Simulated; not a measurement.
# B2SiH4: results and run times by method

B2SiH4 (SMILES B1B[SiH2]1) has 7 atoms, and is taken here as neutral and with spin multiplicity 3, which need not be its ground state. A run at the PBE0/def2-TZVPD level (153 basis functions) needed 6.0 s, on 2 threads of an Arm Neoverse V1. Every run below took under ten seconds.

Neighbour distances: B–Si 2.03 Å, B–B 1.48 Å, Si–H 1.48 Å, B–H 1.18 Å. Single point, computed with an electronic-structure code. Settings: def2-TZVPD (153 functions); unrestricted. PBE0 took 6.0 s on 2 threads of an Arm Neoverse V1. Result: energy −341.22079 hartree.

Another geometry was used too. Neighbour distances: B–Si 1.99 Å, B–B 1.48 Å, Si–H 1.48 Å, B–H 1.17 Å. Single point, computed with an electronic-structure code. Settings: def2-SVP (66 functions); unrestricted; no search from other starts. r²SCAN-D4 took 1.7 s on 2 threads of an Arm Neoverse V1. Result: energy −341.18769 hartree.

The PBE0/def2-TZVPD run was launched with `dft run input.yaml --threads 2 --pin off --max-ram 4350MiB --events-out events.jsonl --progress --plain --runs-dir runs`.

Each time is the wall time of a single run on a shared host, where other jobs can slow it. The program was a development build of December 2026, and later builds may differ in speed. Unless noted, its times include a search for a lower state from other starts. Results belong to these settings; their convergence is not shown here.
